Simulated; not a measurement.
# Timings for CdH2: PBE, full CI and more

CdH2 has 3 atoms, and is taken here with a charge of −1 and with spin multiplicity 2. A run at the full CI/STO-3G level (29 basis functions) took 4.5 s, on 1 thread of an Arm Neoverse V1.

Neighbour distances: Cd–H 1.66 Å. Single points, run with an electronic-structure code. Settings: STO-3G (29 functions); unrestricted. Each one ran with 1 thread of an Arm Neoverse V1.

| Method | Energy (hartree) | Correlation energy (hartree) | Wall time | Notes |
| --- | --- | --- | --- | --- |
| PBE | −5413.84230 | – | 15 s |  |
| revPBE | −5414.09998 | – | 14 s |  |
| r²SCAN | −5414.59255 | – | 57 s |  |
| HF | −5412.41344 | – | 1.6 s |  |
| B3LYP | −5414.44567 | – | 14 s |  |
| HSE06 | −5414.17150 | – | 21 s |  |
| PBE0 | −5414.15494 | – | 13 s |  |
| B2PLYP | −5413.95896 | – | 24 s | 14 frozen orbitals |
| MP2 | −5412.44328 | −0.02984 | 2.4 s | 14 frozen orbitals |
| RPA@PBE | −5412.50038 | −0.10069 | 35 s | 14 frozen orbitals |
| CCSD(T) | −5412.46038 | −0.04694 | 2.8 s | 14 frozen orbitals |
| CCSDT | −5412.46065 | −0.04721 | 4.8 s | 14 frozen orbitals |
| CCSDT(Q) | −5412.46066 | −0.04722 | 8.7 s | 14 frozen orbitals |
| CCSDTQ | −5412.46067 | −0.04722 | 3.4 min | 14 frozen orbitals |
| full CI | −5412.46067 | – | 4.5 s | 14 frozen orbitals |

No ratio to PBE is drawn for the higher levels, because of different settings or searches for a lower state. CCSDTQ lies 0.29 millihartree below CCSD(T).

The full CI run was launched with `dft run molecule.yaml --threads 1 --pin off --max-ram 2610MiB --events-out events.jsonl --progress --plain --runs-dir runs`.

Each time is the wall time of a single run on a shared host, where other jobs can slow it. The program was a development build of December 2026, and later builds may differ in speed. Unless noted, its times include a search for a lower state from other starts. Results belong to these settings; their convergence is not shown here.
